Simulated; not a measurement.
# Timings for SnGeH6O2: r²SCAN, CCSD(T) and more

SnGeH6O2 (SMILES [OH][GeH]([OH])[SnH3]) has 10 atoms, and is taken here as neutral and with spin multiplicity 1. A run at the CCSD(T)/def2-SVP level (116 basis functions) needed 24 s, on 2 threads of an Arm Neoverse V1.

Neighbour distances include: Sn–Ge 2.60 Å, Ge–O 1.79 Å, Sn–H 1.71 Å, Ge–H 1.54 Å. Single points, run with an electronic-structure code. Settings: core potential. Each run used 2 threads of an Arm Neoverse V1.
- PBE0 (def2-TZVPD, 244 functions; also forces): 12 s; energy −2445.05010 hartree, HOMO–LUMO gap 7.29 eV, dipole 0.17 D
- MP2 (def2-TZVPP, 244 functions; 15 frozen orbitals): 8.1 s; energy −2443.12845 hartree, correlation energy −1.07987 hartree
- CCSD(T) (def2-SVP, 116 functions; 15 frozen orbitals): 24 s; energy −2442.35067 hartree, correlation energy −0.77725 hartree

No ratio to PBE0/def2-TZVPD is drawn for MP2/def2-TZVPP or CCSD(T)/def2-SVP, since the runs differ in settings.

Another geometry was used too. Neighbour distances include: Sn–Ge 2.57 Å, Ge–O 1.74 to 1.75 Å, Sn–H 1.66 to 1.67 Å, Ge–H 1.51 Å. Single point, run with an electronic-structure code. Settings: def2-SVP (116 functions); no search from other starts; core potential. r²SCAN-D4 took 2.5 s on 2 threads of an Arm Neoverse V1. Result: energy −2444.99518 hartree.

The CCSD(T)/def2-SVP run was launched with `dft run input.yaml --threads 2 --pin off --max-ram 4350MiB --events-out events.jsonl --progress --plain --runs-dir runs`.

Each time is the wall time of a single run on a shared host, where other jobs can slow it. The times of the program are those of a development build of December 2026. Unless noted, its times include a search for a lower state from other starts. The results hold for the settings shown, and need not be converged.
